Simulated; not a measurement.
# CH2MgOSi at 2 levels of theory: results, times and hardware

CH2MgOSi (SMILES [O]1[CH]2[SiH+][Mg-]12) has 6 atoms, and is taken here as neutral and with spin multiplicity 1. A run at the r²SCAN-D4/def2-SVP level (74 basis functions) took 1.6 s, on 2 threads of an Arm Neoverse V1. Every run below took under ten seconds.

Neighbour distances include: Mg–Si 2.48 Å, Si–C 1.86 Å, Mg–O 2.05 Å, Mg–C 2.57 Å. Single points, computed with an electronic-structure code. Each run used 2 threads of an Arm Neoverse V1.
- r²SCAN-D4 (def2-SVP, 74 functions; no search from other starts): 1.6 s; energy −603.67777 hartree
- HF (STO-3G, 30 functions): 0.14 s; energy −594.98835 hartree

No ratio is drawn from the two times, since the runs differ in settings.

The r²SCAN-D4/def2-SVP run was launched with `dft run input.yaml --threads 2 --pin off --max-ram 4350MiB --events-out events.jsonl --progress --plain --runs-dir runs`.

Times are wall-clock times, each measured once on a shared host, where other jobs can slow it. The times of the program are those of a development build of December 2026. Unless noted, its times include a search for a lower state from other starts. Results belong to these settings; their convergence is not shown here.
